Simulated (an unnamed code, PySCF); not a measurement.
# The cost of calculations on C8H8

C8H8 (SMILES C#CC1CCC1C#C) has 16 atoms, and is taken here as neutral and with spin multiplicity 1. A run at the CCSD(T)/def2-SVP level (152 basis functions) took 1.7 min in the unnamed code, on 2 threads of an Intel Xeon at 2.5 GHz (Skylake/Cascade Lake).

Neighbour distances: C–C 1.21 to 1.56 Å, C–H 1.07 to 1.10 Å. Single points, computed with the unnamed code. Each run used 2 threads of an Intel Xeon at 2.5 GHz (Skylake/Cascade Lake).

| Method | Basis | Energy (hartree) | Correlation energy (hartree) | HOMO–LUMO gap (eV) | Dipole (D) | Wall time | Notes |
| --- | --- | --- | --- | --- | --- | --- | --- |
| PBE0 | def2-SVPD (224 functions) | −308.90904 | – | 7.88 | 0.93 | 24 s | also forces |
| MP2 | def2-TZVPP (360 functions) | −308.82104 | −1.26803 | – | – | 47 s | 8 frozen orbitals |
| CCSD(T) | def2-SVP (152 functions) | −308.36859 | −1.15345 | – | – | 1.7 min | 8 frozen orbitals |

No ratio to PBE0/def2-SVPD is drawn for MP2/def2-TZVPP or CCSD(T)/def2-SVP, since the runs differ in settings.

Another geometry was used too. Neighbour distances: C–C 1.20 to 1.56 Å, C–H 1.05 to 1.09 Å. TDDFT calculation with polarisability and fields on a grid, run with PySCF 2.14.0 (with in-house routines). Settings: def2-SVPD (224 functions); density fitting; OLYP (6 singlets and 2 triplets; Tamm–Dancoff). Result: lowest singlet excitation 5.87 eV, HOMO–LUMO gap 5.83 eV.

Neighbour distances: C–C 1.20 to 1.56 Å, C–H 1.05 to 1.09 Å. Single point, computed with the unnamed code. Settings: def2-SVP (152 functions); no search from other starts. r²SCAN-D4 took 6.3 s on 2 threads of an Intel Xeon at 2.5 GHz (Skylake/Cascade Lake). Result: energy −309.07193 hartree, HOMO–LUMO gap 6.41 eV.

The CCSD(T)/def2-SVP run was launched with `dft run input.yaml --threads 2 --pin off --max-ram 5220MiB --events-out events.jsonl --progress --plain --runs-dir runs`.

Times are wall-clock times, each measured once on a host shared with other jobs, which makes it rough. The unnamed code was a development build of December 2026, and later builds may differ in speed. Unless noted, its times include a search for a lower state from other starts. Results belong to these settings; their convergence is not shown here.
